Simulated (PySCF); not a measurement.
# The cost of calculations on C5H14OP2

C5H14OP2 (SMILES CP(C)CP(C)(C)=O) has 22 atoms, and is taken here as neutral and with spin multiplicity 1. An NMR calculation at the BHandHLYP/pcSseg-1 level (220 basis functions) finished in 67 s in PySCF, on 1 thread of an Arm Neoverse N1.

Neighbour distances: P–O 1.50 Å, C–P 1.82 to 1.87 Å, C–H 1.10 Å. NMR calculations, run with PySCF 2.14.0 (with in-house routines). Settings: pcSseg-1 (220 functions); density fitting. Each one ran with 1 thread of an Arm Neoverse N1.

| Method | Mean C shielding (ppm) | Mean H shielding (ppm) | HOMO–LUMO gap (eV) | Wall time |
| --- | --- | --- | --- | --- |
| KT3 | 159.9 | 30.10 | 5.41 | 88 s |
| PBE | 155.9 | 29.94 | 5.40 | 86 s |
| BHandHLYP | 162.1 | 30.28 | 9.10 | 67 s |
| CAM-B3LYP | 159.5 | 30.15 | 9.52 | 94 s |
| LC-ωPBE | 167.3 | 30.16 | 12.15 | 1.8 min |

With matching settings and hardware, LC-ωPBE took about 1.3 times as long as PBE. No ratio to PBE is drawn for BHandHLYP or CAM-B3LYP, because of possibly different loads on the hosts.

Each time is the wall time of a single run on a shared host, where other jobs can slow it. The results hold for the settings shown, and need not be converged.
